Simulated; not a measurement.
# The cost of calculations on B2PH5F2

B2PH5F2 (SMILES FB[BH-](F)[PH3+]) has 10 atoms, and is taken here as neutral and with spin multiplicity 1. A run at the r²SCAN-D4/def2-SVP level (99 basis functions) took 3.3 s, on 2 threads of an AMD EPYC (Zen 3). Every run below took under ten seconds.

Neighbour distances include: B–P 2.00 Å, B–F 1.32 to 1.42 Å, B–B 1.70 Å, P–H 1.38 to 1.39 Å. Single points, computed with an electronic-structure code. Each one ran with 2 threads of an AMD EPYC (Zen 3).
- r²SCAN-D4 (def2-SVP, 99 functions; no search from other starts): 3.3 s; energy −593.34584 hartree
- HF (STO-3G, 34 functions): 0.56 s; energy −584.68747 hartree

No ratio is drawn from the two times, since the runs differ in settings.

The r²SCAN-D4/def2-SVP run was launched with `dft run input.yaml --threads 2 --pin off --max-ram 4350MiB --events-out events.jsonl --progress --plain --runs-dir runs`.

Times are wall-clock times, each measured once on a host shared with other jobs, which makes it rough. The times of the program are those of a development build of December 2026. Unless noted, its times include a search for a lower state from other starts. Results belong to these settings; their convergence is not shown here.
